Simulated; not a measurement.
What r²SCAN and HSE06 cost for Ga11SnP12

The system is a supercell of composition Ga11SnP12 with a charge of +1 per cell. A run at the HSE06 level (24 atoms, 1×1×1 shifted k mesh) finished in 13 s, on one NVIDIA H100 GPU and 4 threads of an AMD EPYC 7R13 (Zen 3). Every run below took under a minute.

Cell: 24 atoms, edges of 7.691, 7.691 and 11.537 Å, angles of 60°, 20.11 Å³ per atom. Single points with forces, populations and analysis of states, run with an electronic-structure code. Settings: a 1×1×1 shifted k mesh; no spin polarisation; symmetry off.

Method  Basis        Gap (eV)  Largest force (eV/Å)  Wall time  Hardware
r²SCAN  PAW, 500 eV  2.29      0.104                 16 s       4 threads, AMD EPYC 7R13 (Zen 3)
HSE06   PAW, 420 eV  –         0.174                 13 s       1 × NVIDIA H100 + 4 threads, AMD EPYC 7R13 (Zen 3)

No ratio is drawn from the two times, since the runs differ in hardware and settings. At one k point in this cell, the results of HSE06 may be off.

The HSE06 run was launched with:
    dft run in.yaml --threads 4 --pin off --max-ram 61750MiB --runs-dir r --events-out ev --progress --plain --backend cuda --devices 0, --max-vram 37GiB

Times are wall-clock times, each measured once on a host shared with other jobs, which makes it rough. Other jobs may have used the GPU too. The times of the program are those of a development build of December 2026. Gaps lie between the cell's highest filled and lowest empty level on the k mesh. The 1×1×1 mesh is coarse, and a denser one would cost more. Results belong to these settings; their convergence is not shown here.
